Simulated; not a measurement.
# ZnH4O4: results and run times by method

ZnH4O4 has 9 atoms, and is taken here with a charge of −1 and with spin multiplicity 2. A run at the PBE0-D4/def2-TZVPD level (247 basis functions) took 17 s, on 4 threads of an Arm Neoverse V1, building on an earlier run. Every run below took under a minute.

Neighbour distances: Zn–O 2.04 Å, O–H 0.97 Å. Single points, run with an electronic-structure code. Settings: def2-TZVPD (247 functions); unrestricted; no search from other starts; started from an earlier run. Each one ran with 4 threads of an Arm Neoverse V1.

| Method | Energy (hartree) | Wall time |
| --- | --- | --- |
| PBE-D4 | −2082.32012 | 7.5 s |
| r²SCAN-D4 | −2082.72891 | 16 s |
| PBE0-D4 | −2082.29598 | 17 s |

No ratio to PBE-D4 is drawn for r²SCAN-D4 or PBE0-D4, because of a start from an earlier run.

The PBE0-D4 run was launched with `dft run in.yaml --threads 4 --pin off --events-out ev --progress --plain --max-ram 3916MiB`.

Each time is the wall time of a single run on a shared host, where other jobs can slow it. The times of the program are those of a development build of December 2026. Results belong to these settings; their convergence is not shown here.
